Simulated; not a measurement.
# AsPH6: results and run times by method

AsPH6 (SMILES P.[AsH3]) has 8 atoms, and is taken here as neutral and with spin multiplicity 1. A run at the CCSD(T)/def2-TZVPPD level (204 basis functions) took 40 s, on 4 threads of an AMD EPYC 7R43 (Zen 3). Every run below took under a minute.

Neighbour distances: As–H 1.52 Å, P–H 1.42 Å. No bond of normal length joins PH3 and AsH3, which come within 3.60 Å. Single points, computed with an electronic-structure code. Each run used 4 threads of an AMD EPYC 7R43 (Zen 3).

| Method | Basis | Energy (hartree) | Correlation energy (hartree) | HOMO–LUMO gap (eV) | Wall time | Notes |
| --- | --- | --- | --- | --- | --- | --- |
| PBE-D4 | def2-TZVPPD (204 functions) | −2580.30736 | – | – | 1.2 s |  |
| revPBE-D4 | def2-TZVPPD (204 functions) | −2580.58582 | – | – | 1.3 s |  |
| B97M-V | def2-TZVPPD (204 functions) | −2580.31622 | – | – | 5.5 s |  |
| r²SCAN-D4 | def2-TZVPPD (204 functions) | −2580.77376 | – | – | 2.2 s |  |
| HF | STO-3G (33 functions) | −2549.64162 | – | – | 0.15 s |  |
| B3LYP-D4 | def2-TZVPPD (204 functions) | −2580.89583 | – | – | 1.8 s |  |
| HSE06-D4 | def2-TZVPPD (204 functions) | −2580.40129 | – | – | 2.2 s |  |
| PBE0-D4 | def2-TZVPPD (204 functions) | −2580.40784 | – | 7.59 | 1.8 s |  |
| B2PLYP | def2-TZVPPD (204 functions) | −2580.30858 | – | – | 3.1 s | 14 frozen orbitals |
| MP2 | def2-QZVPPD (369 functions) | −2579.22729 | −0.75780 | – | 11 s | 14 frozen orbitals |
| CCSD(T) | def2-TZVPPD (204 functions) | −2578.94083 | −0.52653 | – | 40 s | 14 frozen orbitals |

At the same numerical settings on the same kind of machine, PBE0-D4/def2-TZVPPD took about 1.5 times as long as PBE-D4/def2-TZVPPD, B2PLYP/def2-TZVPPD about 2.6 times and CCSD(T)/def2-TZVPPD about 33 times. No ratio to PBE-D4/def2-TZVPPD is drawn for MP2/def2-QZVPPD, since the runs differ in settings.

The CCSD(T)/def2-TZVPPD run was launched with `dft run in.yaml --threads 4 --pin off --events-out ev --progress --plain --max-ram 9574MiB`.

Times are wall-clock times, each measured once on a host shared with other jobs, which makes it rough. The times of the program are those of a development build of December 2026. Unless noted, its times include a search for a lower state from other starts. Results belong to these settings; their convergence is not shown here.
